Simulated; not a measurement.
# What PBE and PBE0 cost for BGe7NH16

BGe7NH16 has 25 atoms, and is taken here as neutral and with spin multiplicity 1. A run at the PBE0-D4/def2-SVP level (332 basis functions) finished in 54 s, on 4 threads of an Arm Neoverse N1, building on an earlier run. Every run below took under five minutes.

Neighbour distances include: Ge–Ge 2.43 to 2.45 Å, Ge–N 1.96 to 2.03 Å, B–Ge 2.03 to 2.07 Å, Ge–H 1.54 to 1.57 Å. Single points, run with an electronic-structure code. Settings: no search from other starts. Hardware for each run: 4 threads of an Arm Neoverse N1.

| Method | Basis | Energy (hartree) | HOMO–LUMO gap (eV) | Dipole (D) | Wall time | Notes |
| --- | --- | --- | --- | --- | --- | --- |
| PBE-D4 | def2-SVP (332 functions) | −14624.15406 | 4.10 | 4.74 | 37 s | started from an earlier run; also forces |
| r²SCAN-D4 | def2-SVP (332 functions) | −14626.39727 | 4.53 | – | 63 s | started from an earlier run |
| HF | 6-31G (239 functions) | −14613.62301 | 10.98 | – | 40 s |  |
| B3LYP-D4 | 6-31G (239 functions) | −14626.23792 | 5.43 | – | 42 s |  |
| PBE0-D4 | def2-SVP (332 functions) | −14624.56949 | 5.88 | – | 54 s | started from an earlier run |

No ratio to PBE-D4/def2-SVP is drawn for r²SCAN-D4/def2-SVP, B3LYP-D4/6-31G or PBE0-D4/def2-SVP, since the runs differ in settings.

The PBE0-D4/def2-SVP run was launched with `dft run in.yaml --threads 4 --pin off --events-out ev --progress --plain --max-ram 6963MiB`.

Each time is the wall time of a single run on a shared host, where other jobs can slow it. The program was a development build of December 2026, and later builds may differ in speed. Results belong to these settings; their convergence is not shown here.
